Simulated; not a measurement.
# What LDA and CCSD(T) cost for C2H4SSi

C2H4SSi (SMILES S[SiH]1C=C1) has 8 atoms, and is taken here as neutral and with spin multiplicity 1. A run at the CCSD(T)/def2-TZVPP level (202 basis functions) took 65 s, on 2 threads of an Arm Neoverse V1.

Neighbour distances include: Si–S 2.13 Å, Si–C 1.79 Å, C–C 1.34 Å, S–H 1.34 Å. Single points, run with an electronic-structure code. Each one ran with 2 threads of an Arm Neoverse V1.

| Method | Basis | Energy (hartree) | Correlation energy (hartree) | HOMO–LUMO gap (eV) | Dipole (D) | Wall time | Notes |
| --- | --- | --- | --- | --- | --- | --- | --- |
| LDA | def2-TZVPP (202 functions) | −763.04715 | – | 4.21 | – | 1.5 s |  |
| BLYP-D4 | def2-TZVPP (202 functions) | −766.28461 | – | 4.39 | – | 2.6 s |  |
| B97M-V | def2-TZVPP (202 functions) | −766.14442 | – | 5.04 | – | 13 s |  |
| r²SCAN-D4 | def2-TZVPP (202 functions) | −766.21330 | – | 4.85 | 0.87 | 6.0 s | also forces |
| HSE06-D4 | def2-TZVPP (202 functions) | −765.94228 | – | 5.82 | – | 3.8 s |  |
| LC-ωPBE | def2-TZVPP (202 functions) | −766.04644 | – | 11.60 | – | 3.2 s |  |
| PBE0-D4 | def2-TZVPP (202 functions) | −765.96120 | – | 6.60 | – | 3.5 s |  |
| B2PLYP | def2-TZVPP (202 functions) | −765.99194 | – | – | – | 6.5 s | 12 frozen orbitals |
| MP2 | def2-QZVPP (374 functions) | −765.21242 | −0.64903 | – | – | 20 s | 12 frozen orbitals |
| RPA@PBE | def2-TZVPP (202 functions) | −765.51876 | −1.02571 | – | – | 5.5 s | 12 frozen orbitals |
| CCSD(T) | def2-TZVPP (202 functions) | −765.21680 | −0.67706 | – | – | 65 s | 12 frozen orbitals |

At the same numerical settings on the same kind of machine, B2PLYP/def2-TZVPP took about 4.3 times as long as LDA/def2-TZVPP, RPA@PBE/def2-TZVPP about 3.7 times and CCSD(T)/def2-TZVPP about 43 times. No ratio to LDA/def2-TZVPP is drawn for r²SCAN-D4/def2-TZVPP or MP2/def2-QZVPP, since the runs differ in settings.

The CCSD(T)/def2-TZVPP run was launched with `dft run in.yaml --threads 2 --pin off --events-out ev --progress --plain --max-ram 4352MiB`.

Each time is the wall time of a single run on a shared host, where other jobs can slow it. The times of the program are those of a development build of December 2026. Unless noted, its times include a search for a lower state from other starts. Results belong to these settings; their convergence is not shown here.
